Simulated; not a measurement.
# Timings for Be3Se3: PBE, CCSD(T) and more

Be3Se3 has 6 atoms, and is taken here as neutral and with spin multiplicity 1. A run at the CCSD(T)/def2-SVP level (123 basis functions) took 21 s, on 4 threads of an Intel Xeon Platinum 8375C (Ice Lake), building on an earlier run. Every run below took under a minute.

Neighbour distances: Be–Se 2.03 to 2.04 Å. Single points, run with an electronic-structure code. Settings: no search from other starts. Each one ran with 4 threads of an Intel Xeon Platinum 8375C (Ice Lake).

| Method | Basis | Energy (hartree) | Correlation energy (hartree) | HOMO–LUMO gap (eV) | Wall time | Notes |
| --- | --- | --- | --- | --- | --- | --- |
| PBE-D4 | def2-TZVP (201 functions) | −7248.00246 | – | 2.86 | 3.5 s | started from an earlier run |
| r²SCAN-D4 | def2-TZVP (201 functions) | −7249.11643 | – | 3.39 | 8.5 s | started from an earlier run; also forces |
| HF | 6-31G (108 functions) | −7242.62667 | – | 9.86 | 2.4 s |  |
| PBE0-D4 | def2-TZVP (201 functions) | −7248.25325 | – | 4.63 | 7.0 s | started from an earlier run |
| r²SCAN0-D4 | def2-TZVP (201 functions) | −7249.09756 | – | 4.96 | 11 s | started from an earlier run |
| r²SCANh-D4 | def2-TZVP (201 functions) | −7249.10832 | – | 4.01 | 12 s | started from an earlier run |
| MP2 | def2-TZVP (201 functions) | −7244.71265 | −0.98697 | – | 8.5 s | 27 frozen orbitals; started from an earlier run |
| RPA@PBE | def2-TZVP (201 functions) | −7245.18449 | −1.52452 | – | 8.0 s | 27 frozen orbitals; started from an earlier run |
| CCSD(T) | def2-SVP (123 functions) | −7243.57700 | −0.79768 | – | 21 s | 27 frozen orbitals; started from an earlier run |

No ratio to PBE-D4/def2-TZVP is drawn for the higher levels, because of different settings or a start from an earlier run.

The CCSD(T)/def2-SVP run was launched with `dft run in.yaml --threads 4 --pin off --events-out ev --progress --plain --max-ram 4787MiB`.

Each time is the wall time of a single run on a shared host, where other jobs can slow it. The times of the program are those of a development build of December 2026. Results belong to these settings; their convergence is not shown here.
